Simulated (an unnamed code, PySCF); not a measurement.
# The cost of calculations on C6H9FO

C6H9FO (SMILES C=CC1CCC(F)O1) has 17 atoms, and is taken here as neutral and with spin multiplicity 1. A run at the CCSD(T)/def2-SVP level (157 basis functions) needed 2.6 min in the unnamed code, on 2 threads of an Intel Xeon at 2.5 GHz (Skylake/Cascade Lake).

Neighbour distances: C–F 1.39 Å, C–O 1.37 to 1.43 Å, C–C 1.32 to 1.54 Å, C–H 1.08 to 1.10 Å. NMR calculations, run with PySCF 2.14.0 (with in-house routines). Settings: pcSseg-1 (181 functions); density fitting. Each run used 1 thread of an Intel Xeon Platinum 8375C (Ice Lake).

| Method | Mean C shielding (ppm) | Mean H shielding (ppm) | HOMO–LUMO gap (eV) | Notes |
| --- | --- | --- | --- | --- |
| B97-D | 91.2 | 27.82 | 5.60 |  |
| PBE0 | 95.3 | 27.69 | 7.83 | also field gradients |

Another geometry was used too. Neighbour distances: C–F 1.39 Å, C–O 1.38 to 1.44 Å, C–C 1.33 to 1.55 Å, C–H 1.09 to 1.10 Å. Single points, computed with the unnamed code. Hardware for each run: 2 threads of an Intel Xeon at 2.5 GHz (Skylake/Cascade Lake).

| Method | Basis | Energy (hartree) | Correlation energy (hartree) | Wall time | Notes |
| --- | --- | --- | --- | --- | --- |
| MP2 | def2-TZVPP (374 functions) | −408.36108 | −1.47290 | 48 s | 8 frozen orbitals |
| CCSD(T) | def2-SVP (157 functions) | −407.70335 | −1.28520 | 2.6 min | 8 frozen orbitals |

No ratio is drawn from the two times, since the runs differ in settings.

Another geometry was used too. Neighbour distances: C–F 1.39 Å, C–O 1.37 to 1.44 Å, C–C 1.32 to 1.55 Å, C–H 1.08 to 1.10 Å. Single point, run with the unnamed code. Settings: def2-SVP (157 functions); no search from other starts. r²SCAN-D4 took 6.6 s on 2 threads of an Intel Xeon at 2.5 GHz (Skylake/Cascade Lake). Result: energy −408.56800 hartree, HOMO–LUMO gap 6.06 eV.

The CCSD(T)/def2-SVP run was launched with `dft run input.yaml --threads 2 --pin off --max-ram 5220MiB --events-out events.jsonl --progress --plain --runs-dir runs`.

Times are wall-clock times, each measured once on a shared host, where other jobs can slow it. The unnamed code was a development build of December 2026, and later builds may differ in speed. Unless noted, its times include a search for a lower state from other starts. The results hold for the settings shown, and need not be converged.
